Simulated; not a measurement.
# As5Te at 3 levels of theory: results, times and hardware

As5Te has 6 atoms, and is taken here as neutral and with spin multiplicity 2. A run at the PBE0-D4/def2-SVP level (186 basis functions) needed 21 s, on 4 threads of an Arm Neoverse V1. Every run below took under a minute.

Neighbour distances: As–Te 2.47 Å, As–As 2.31 to 2.33 Å. Single points, computed with an electronic-structure code. Settings: def2-SVP (186 functions); unrestricted; no search from other starts; core potential. Hardware for each run: 4 threads of an Arm Neoverse V1.

| Method | Energy (hartree) | Wall time | Notes |
| --- | --- | --- | --- |
| PBE-D4 | −11444.49472 | 7.0 s | started from an earlier run |
| PBE0-D4 | −11444.80629 | 21 s |  |
| r²SCAN0-D4 | −11446.11934 | 41 s | started from an earlier run |

No ratio to PBE-D4 is drawn for PBE0-D4 or r²SCAN0-D4, because of different settings or a start from an earlier run.

The PBE0-D4 run was launched with `dft run in.yaml --threads 4 --pin off --events-out ev --progress --plain --max-ram 4787MiB`.

Each time is the wall time of a single run on a shared host, where other jobs can slow it. The program was a development build of December 2026, and later builds may differ in speed. The results hold for the settings shown, and need not be converged.
